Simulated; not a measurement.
Timings for C2H3: HF and r²SCAN

C2H3 (SMILES [C-2]=C.[H+]) has 5 atoms, and is taken here with a charge of −1 and with spin multiplicity 1. A run at the r²SCAN-D4/def2-SVPD level (64 basis functions) needed 0.71 s, on 1 thread of an Intel Xeon Platinum 8375C (Ice Lake).

Neighbour distances: C–C 1.27 Å, C–H 1.08 to 1.19 Å. No bond of normal length joins C2H2 and H, which come within 1.42 Å. Single points, run with an electronic-structure code. Hardware for each run: 1 thread of an Intel Xeon Platinum 8375C (Ice Lake).

Method     Basis                     Energy (hartree)  Wall time  Notes
r²SCAN-D4  def2-SVPD (64 functions)  −77.72032         0.71 s     no search from other starts
HF         STO-3G (13 functions)     −76.05483         0.08 s

No ratio is drawn from the two times, since the runs differ in settings.

The r²SCAN-D4/def2-SVPD run was launched with:
    dft run input.yaml --threads 1 --pin off --max-ram 2610MiB --events-out events.jsonl --progress --plain --runs-dir runs

Times are wall-clock times, each measured once on a shared host, where other jobs can slow it. The program was a development build of December 2026, and later builds may differ in speed. Unless noted, its times include a search for a lower state from other starts. Results belong to these settings; their convergence is not shown here.
